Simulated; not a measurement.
# What PBE0 and CCSD(T) cost for AlBGeH3

AlBGeH3 has 6 atoms, and is taken here as neutral and with spin multiplicity 2. A run at the CCSD(T)/def2-SVP level (79 basis functions) needed 14 s, on 1 thread of an Arm Neoverse V1. Every run below took under a minute.

Neighbour distances include: Al–Ge 2.60 Å, B–Ge 2.08 Å, Al–B 2.21 Å, Ge–H 1.76 Å. Single points, run with an electronic-structure code. Settings: unrestricted. Each run used 1 thread of an Arm Neoverse V1.
- PBE0 (def2-TZVPD, 161 functions; also forces): 15 s; energy −2345.62103 hartree, dipole 1.26 D
- MP2 (def2-TZVPP, 163 functions; 15 frozen orbitals): 14 s; energy −2344.06409 hartree, correlation energy −0.41263 hartree
- CCSD(T) (def2-SVP, 79 functions; 15 frozen orbitals): 14 s; energy −2343.68374 hartree, correlation energy −0.41071 hartree

No ratio to PBE0/def2-TZVPD is drawn for MP2/def2-TZVPP or CCSD(T)/def2-SVP, since the runs differ in settings.

The CCSD(T)/def2-SVP run was launched with `dft run input.yaml --threads 1 --pin off --max-ram 2610MiB --events-out events.jsonl --progress --plain --runs-dir runs`.

Times are wall-clock times, each measured once on a shared host, where other jobs can slow it. The program was a development build of December 2026, and later builds may differ in speed. Unless noted, its times include a search for a lower state from other starts. The results hold for the settings shown, and need not be converged.
